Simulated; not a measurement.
# The cost of calculations on C3H8Zn

C3H8Zn has 12 atoms, and is taken here with a charge of −1 and with spin multiplicity 2. A run at the PBE-QIDH/def2-SVPD level (158 basis functions) needed 29 s, on 4 threads of an Arm Neoverse V2.

Neighbour distances: Zn–C 1.97 Å, C–C 1.53 Å, Zn–H 1.55 Å, C–H 1.09 to 1.10 Å. Single point with forces, run with an electronic-structure code. Settings: def2-SVP (113 functions); unrestricted. B97M-V took 55 s on 4 threads of an Arm Neoverse V2. Result: energy −1897.73306 hartree.

Another geometry was used too. Neighbour distances: Zn–C 1.98 Å, C–C 1.61 to 1.66 Å, Zn–H 1.52 Å, C–H 0.94 to 1.16 Å. The geometry need not be a minimum. Single point with forces, computed with an electronic-structure code. Settings: def2-SVPD (158 functions); unrestricted. PBE-QIDH (8 frozen orbitals) took 29 s on 4 threads of an Arm Neoverse V2. Result: energy −1897.34127 hartree.

The PBE-QIDH/def2-SVPD run was launched with `dft run in.yaml --threads 4 --pin off --events-out ev --progress --plain --max-ram 10444MiB`.

Each time is the wall time of a single run on a shared host, where other jobs can slow it. The program was a development build of December 2026, and later builds may differ in speed. Unless noted, its times include a search for a lower state from other starts. The results hold for the settings shown, and need not be converged.
